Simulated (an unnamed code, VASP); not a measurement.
# SbP at 3 levels of theory: results, times and hardware

The system is a slab of composition SbP. A run at the HSE06 level (2 atoms, 6×6×1 k mesh) finished in 48 s in the unnamed code, on 4 threads of an Arm Neoverse V1.

Cell: 2 atoms, edges of 3.715, 3.715 and 26.490 Å, angles of 90°, 90° and 120°. Single points with forces and stress, run with the unnamed code. Settings: no spin polarisation.

| Method | Basis | k mesh | Gap (eV) | Largest force (eV/Å) | Wall time | Hardware | Notes |
| --- | --- | --- | --- | --- | --- | --- | --- |
| PBE | PAW, 420 eV | 6×6×1 | 1.78 | 0.265 | 1.3 s | 4 threads, Arm Neoverse V1 |  |
| r²SCAN | PAW, 500 eV | 12×12×1 | 2.07 | 0.001 | 16 s | 2 threads, Arm Neoverse V1 | also bands on a path |
| HSE06 | PAW, 420 eV | 6×6×1 | 2.40 | 0.148 | 48 s | 4 threads, Arm Neoverse V1 |  |
| HSE06 | PAW, 420 eV | 6×6×1 | 2.40 | 0.148 | 23 s | 1 × NVIDIA H100 + 2 threads, AMD EPYC 7R13 (Zen 3) | also bands on a path |

At the same numerical settings on the same kind of machine, HSE06 (CPU) took about 37 times as long as PBE. No ratio to PBE is drawn for r²SCAN or HSE06 (GPU), since the runs differ in hardware and settings. The gap is 0.62 eV wider with HSE06 (CPU) than with PBE.

The cell is the same as above. Single points with forces and stress, computed with VASP 6.6.1. Settings: a 6×6×1 k mesh; no spin polarisation.

| Method | Basis | Gap (eV) | Largest force (eV/Å) | Hardware |
| --- | --- | --- | --- | --- |
| PBE | PAW (P, Sb), 400 eV | 1.79 | 0.321 | 1 MPI rank, AMD EPYC 9R14 (Zen 4) |
| r²SCAN | PAW (P, Sb), 440 eV | 2.08 | 0.040 | 1 MPI rank, AMD EPYC 9R14 (Zen 4) |
| HSE06 | PAW (P, Sb), 400 eV | 2.43 | 0.214 | 1 MPI rank, Intel Xeon Platinum 8481C (Sapphire Rapids) |

From PBE to HSE06 the gap goes from 1.79 to 2.43 eV.

The HSE06 (unnamed code, CPU) run was launched with `dft run input.yaml --threads 4 --pin off --max-ram 4608MiB --backend cpu --events-out ev --progress --plain --runs-dir out`.

Times are wall-clock times, each measured once on a shared host, where other jobs can slow it. Other jobs may have used the GPU too. The times of the unnamed code are those of a development build of December 2026. Gaps lie between the cell's highest filled and lowest empty level on the k mesh. The results hold for the settings shown, and need not be converged.
